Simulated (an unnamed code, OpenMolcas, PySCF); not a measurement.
The cost of calculations on CH6BNO2

CH6BNO2 (SMILES OBNCO) has 11 atoms, and is taken here as neutral and with spin multiplicity 1. A run at the CCSD(T)/def2-SVP level (100 basis functions) finished in 49 s in the unnamed code, on 1 thread of an Arm Neoverse V1.

Neighbour distances include: C–O 1.42 Å, B–O 1.36 Å, C–N 1.42 Å, B–N 1.42 Å. Single points, computed with the unnamed code. Settings: def2-SVP (100 functions). Each run used 1 thread of an Arm Neoverse V1.

Method   Energy (hartree)  Correlation energy (hartree)  HOMO–LUMO gap (eV)  Wall time  Notes
PBE      −271.31647        –                             5.98                9.0 s
revPBE   −271.55032        –                             6.01                9.0 s
r²SCAN   −271.48989        –                             6.91                14 s
HF       −270.09797        –                             15.26               3.9 s
B3LYP    −271.64611        –                             7.81                9.9 s
PBE0     −271.33636        –                             8.44                9.9 s
ωB97M-V  −271.53568        –                             12.53               89 s
B2PLYP   −271.37594        –                             –                   15 s       5 frozen orbitals
MP2      −270.86320        −0.76523                      –                   4.5 s      5 frozen orbitals
RPA@PBE  −271.25373        −1.19920                      –                   15 s       5 frozen orbitals
CCSD(T)  −270.92365        −0.82567                      –                   49 s       5 frozen orbitals

At the same numerical settings on the same kind of machine, B2PLYP took about 1.7 times as long as PBE, MP2 about 0.50 times and RPA@PBE about 1.7 times. A ratio under one can come from fewer iterations or a quieter host. No ratio to PBE is drawn for CCSD(T), since the runs differ in settings. MP2 gives 93 % of the correlation energy of CCSD(T).

The geometry is the same as above. Single points, run with OpenMolcas 26.06. Settings: def2-SVP (100 functions). Each one ran with 1 thread of an AMD EPYC 7R43 (Zen 3).

Method   Energy (hartree)  Correlation energy (hartree)  HOMO–LUMO gap (eV)  Dipole (D)  Notes
PBE      −271.31647        –                             5.98                3.95        also forces
r²SCAN   −271.48989        –                             6.91                4.01        also forces
HF       −270.09797        –                             15.26               4.17        also forces
PBE0     −271.33636        –                             8.44                4.04        also forces
B2PLYP   −271.37594        –                             –                   –           5 frozen orbitals
MP2      −270.86320        −0.76523                      –                   –           5 frozen orbitals
CCSD(T)  −270.92365        −0.82567                      –                   –           5 frozen orbitals; Cholesky decomposition

Neighbour distances at the start include: C–O 1.41 Å, B–O 1.34 Å, C–N 1.44 Å, B–N 1.42 Å. Geometry optimisation, run with the unnamed code. Settings: def2-TZVP (191 functions). PBE0-D4 took 31 s on one NVIDIA H100 GPU and 2 threads of an AMD EPYC 7R13 (Zen 3). Result: energy −271.65974 hartree, dipole 3.25 D.

Another geometry was used too. Neighbour distances include: C–O 1.42 Å, B–O 1.36 Å, B–N 1.42 Å, O–H 0.96 Å. No bond of normal length joins BNH3O and CH3O, which come within 2.13 Å. The geometry need not be a minimum. Single points, computed with PySCF 2.14.0. Settings: def2-SVP (100 functions).

Method   Energy (hartree)  Correlation energy (hartree)  HOMO–LUMO gap (eV)  Dipole (D)  Hardware                         Notes
PBE      −271.21241        –                             2.69                5.02        1 thread, Intel Xeon at 2.7 GHz
r²SCAN   −271.37911        –                             3.19                5.12        1 thread, Arm Neoverse V2
B3LYP    −271.53641        –                             4.72                5.14        1 thread, Arm Neoverse V2
B2PLYP   −271.26254        –                             –                   –           1 thread, Arm Neoverse V2        5 frozen orbitals
CCSD(T)  −270.81187        −0.84734                      –                   –           1 thread, Intel Xeon at 2.7 GHz  5 frozen orbitals

The CCSD(T)/def2-SVP (unnamed code) run was launched with:
    dft run input.yaml --threads 1 --pin off --max-ram 3480MiB --events-out events.jsonl --progress --plain --runs-dir runs

Times are wall-clock times, each measured once on a host shared with other jobs, which makes it rough. Other jobs may have used the GPU too. The times of the unnamed code are those of a development build of December 2026. Unless noted, its times include a search for a lower state from other starts. The results hold for the settings shown, and need not be converged.
